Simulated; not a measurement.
# What PBE and CCSD(T) cost for B4

B4 has 4 atoms, and is taken here with a charge of +1 and with spin multiplicity 2. A run at the CCSD(T)/def2-TZVPP level (124 basis functions) took 4.8 s, on 4 threads of an Arm Neoverse V2, building on an earlier run. Every run below took under ten seconds.

Neighbour distances: B–B 1.54 to 1.84 Å. Single points, computed with an electronic-structure code. Settings: unrestricted. Each one ran with 4 threads of an Arm Neoverse V2.

| Method | Basis | Energy (hartree) | Correlation energy (hartree) | Wall time | Notes |
| --- | --- | --- | --- | --- | --- |
| PBE-D4 | def2-TZVP (124 functions) | −98.65951 | – | 0.70 s | no search from other starts; started from an earlier run |
| r²SCAN-D4 | def2-TZVP (124 functions) | −98.74788 | – | 1.4 s | no search from other starts; started from an earlier run |
| PBE0-D4 | def2-TZVP (124 functions) | −98.66855 | – | 1.1 s |  |
| CCSD(T) | def2-TZVPP (124 functions) | −98.52369 | −0.35974 | 4.8 s | 4 frozen orbitals; no search from other starts; started from an earlier run |

No ratio to PBE-D4/def2-TZVP is drawn for r²SCAN-D4/def2-TZVP, PBE0-D4/def2-TZVP or CCSD(T)/def2-TZVPP, because of different settings or a start from an earlier run.

The CCSD(T)/def2-TZVPP run was launched with `dft run in.yaml --threads 4 --pin off --events-out ev --progress --plain --max-ram 3916MiB`.

Times are wall-clock times, each measured once on a host shared with other jobs, which makes it rough. The program was a development build of December 2026, and later builds may differ in speed. Unless noted, its times include a search for a lower state from other starts. Results belong to these settings; their convergence is not shown here.
